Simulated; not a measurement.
# The cost of calculations on AlSi2H6OF

AlSi2H6OF has 11 atoms, and is taken here as neutral and with spin multiplicity 1. A run at the r²SCAN-D4/def2-SVP level (112 basis functions) finished in 1.2 s, on 2 threads of an Intel Xeon 6975P-C (Granite Rapids).

Neighbour distances: Al–Si 2.46 to 2.47 Å, Al–F 1.66 Å, Si–O 1.64 to 1.65 Å, Si–H 1.47 to 1.48 Å. No bond of normal length joins AlSi2H4OF, H and H, which come within 0.83 Å. Single points, computed with an electronic-structure code. Each one ran with 2 threads of an Intel Xeon 6975P-C (Granite Rapids).

| Method | Basis | Energy (hartree) | HOMO–LUMO gap (eV) | Wall time | Notes |
| --- | --- | --- | --- | --- | --- |
| r²SCAN-D4 | def2-SVP (112 functions) | −999.59535 | 3.63 | 1.2 s | no search from other starts |
| HF | STO-3G (43 functions) | −985.54355 | – | 0.16 s |  |

No ratio is drawn from the two times, since the runs differ in settings.

The r²SCAN-D4/def2-SVP run was launched with `dft run input.yaml --threads 2 --pin off --max-ram 4350MiB --events-out events.jsonl --progress --plain --runs-dir runs`.

Each time is the wall time of a single run on a shared host, where other jobs can slow it. The times of the program are those of a development build of December 2026. Unless noted, its times include a search for a lower state from other starts. The results hold for the settings shown, and need not be converged.
